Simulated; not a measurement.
# The cost of calculations on C8H20HfO4

C8H20HfO4 has 33 atoms, and is taken here as neutral and with spin multiplicity 3, which need not be its ground state. A run at the PBE0-D4/def2-SVP level (300 basis functions) took 2.0 min, on 4 threads of an Arm Neoverse N1.

Neighbour distances: Hf–O 1.94 Å, C–O 1.39 Å, C–C 1.52 Å, C–H 1.10 to 1.11 Å. Single points, run with an electronic-structure code. Settings: def2-SVP (300 functions); unrestricted; no search from other starts; core potential. Each one ran with 4 threads of an Arm Neoverse N1.
- PBE-D4 (started from an earlier run): 93 s; energy −664.66500 hartree
- r²SCAN-D4 (started from an earlier run): 3.4 min; energy −665.04501 hartree
- PBE0-D4: 2.0 min; energy −664.65290 hartree

No ratio to PBE-D4 is drawn for r²SCAN-D4 or PBE0-D4, because of different settings or a start from an earlier run.

The PBE0-D4 run was launched with `dft run in.yaml --threads 4 --pin off --events-out ev --progress --plain --max-ram 6963MiB`.

Times are wall-clock times, each measured once on a host shared with other jobs, which makes it rough. The times of the program are those of a development build of December 2026. Results belong to these settings; their convergence is not shown here.
